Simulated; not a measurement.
# What PBE and PBE0 cost for PbSeO4

The system is a periodic cell of composition PbSeO4. A run at the PBE0 level (24 atoms, 4×2×2 k mesh) took 2.0 min, on 6 threads of an AMD EPYC 9R45 (Zen 5). Every run below took under five minutes.

Starting cell: 24 atoms, space group P2_1/c, edges of 6.978, 7.434 and 8.785 Å, angles of 90°, 127.3° and 90°, 15.10 Å³ per atom. Relaxations of cell and atoms, run with an electronic-structure code. Further output: fields on a grid. Settings: a 4×4×4 k mesh; no spin polarisation.
- PBE-D3(BJ) (plane waves to 420 eV with PAW (an earlier set)): 4.5 min on 8 threads of an Intel Xeon Platinum 8259CL (Cascade Lake); relaxed volume 15.87 Å³/atom, gap 3.33 eV
- PBEsol (plane waves to 420 eV with PAW (an earlier set)): 2.7 min on 8 threads of an Intel Xeon Platinum 8259CL (Cascade Lake); relaxed volume 14.97 Å³/atom, gap 3.33 eV
- r²SCAN (plane waves to 500 eV with PAW (an earlier set)): 3.7 min on 8 threads of an Intel Xeon Platinum 8488C (Sapphire Rapids); relaxed volume 15.08 Å³/atom, gap 4.08 eV

No ratio to PBE-D3(BJ) is drawn for r²SCAN, since the runs differ in hardware and settings.

Another cell: 24 atoms, space group P2_1/c, edges of 6.972, 7.431 and 8.788 Å, angles of 90°, 127.3° and 90°, 15.08 Å³ per atom. Single point with forces, stress, DOS, Bader charges, populations and fields on a grid, computed with an electronic-structure code. Settings: plane waves to 420 eV with PAW (an earlier set); a 4×2×2 k mesh; no spin polarisation. PBE0 took 2.0 min on 6 threads of an AMD EPYC 9R45 (Zen 5). Result: gap 5.74 eV, pressure −0.7 GPa, largest force 0.479 eV/Å.

The PBE0 run was launched with `dft run input.yaml --threads 6 --pin off --max-ram 14336MiB --backend cpu --events-out ev --progress --plain --runs-dir out`.

Each time is the wall time of a single run on a host shared with other jobs, which makes it rough. The times of the program are those of a development build of December 2026. Gaps are read on the k mesh, which can miss the band edges. The results hold for the settings shown, and need not be converged.
